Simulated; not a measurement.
What r²SCAN and CCSD(T) cost for Ga2N2F2

Ga2N2F2 has 6 atoms, and is taken here as neutral and with spin multiplicity 3, which need not be its ground state. A run at the CCSD(T)/def2-SVP level (120 basis functions) needed 74 s, on 2 threads of an Intel Xeon 6975P-C (Granite Rapids). Every run below took under five minutes.

Neighbour distances: Ga–F 1.76 to 2.02 Å, Ga–N 2.04 to 2.37 Å, N–N 1.17 Å. Single points, run with an electronic-structure code. Settings: unrestricted. Each run used 2 threads of an Intel Xeon 6975P-C (Granite Rapids).

Method   Basis                       Energy (hartree)  Correlation energy (hartree)  Dipole (D)  Wall time  Notes
PBE0     def2-SVPD (162 functions)   −4157.42976       –                             3.10        11 s       also forces
MP2      def2-TZVPP (220 functions)  −4155.76645       −1.27226                      –           30 s       22 frozen orbitals
CCSD(T)  def2-SVP (120 functions)    −4154.69687       −1.08524                      –           74 s       22 frozen orbitals

No ratio to PBE0/def2-SVPD is drawn for MP2/def2-TZVPP or CCSD(T)/def2-SVP, since the runs differ in settings.

Another geometry was used too. Neighbour distances: Ga–F 1.84 to 2.20 Å, Ga–N 2.05 to 2.23 Å, N–N 1.18 Å. Single point, computed with an electronic-structure code. Settings: def2-SVP (120 functions); unrestricted; no search from other starts. r²SCAN-D4 took 3.6 s on 2 threads of an Intel Xeon 6975P-C (Granite Rapids). Result: energy −4158.04044 hartree.

The CCSD(T)/def2-SVP run was launched with:
    dft run input.yaml --threads 2 --pin off --max-ram 4350MiB --events-out events.jsonl --progress --plain --runs-dir runs

Times are wall-clock times, each measured once on a shared host, where other jobs can slow it. The times of the program are those of a development build of December 2026. Unless noted, its times include a search for a lower state from other starts. The results hold for the settings shown, and need not be converged.
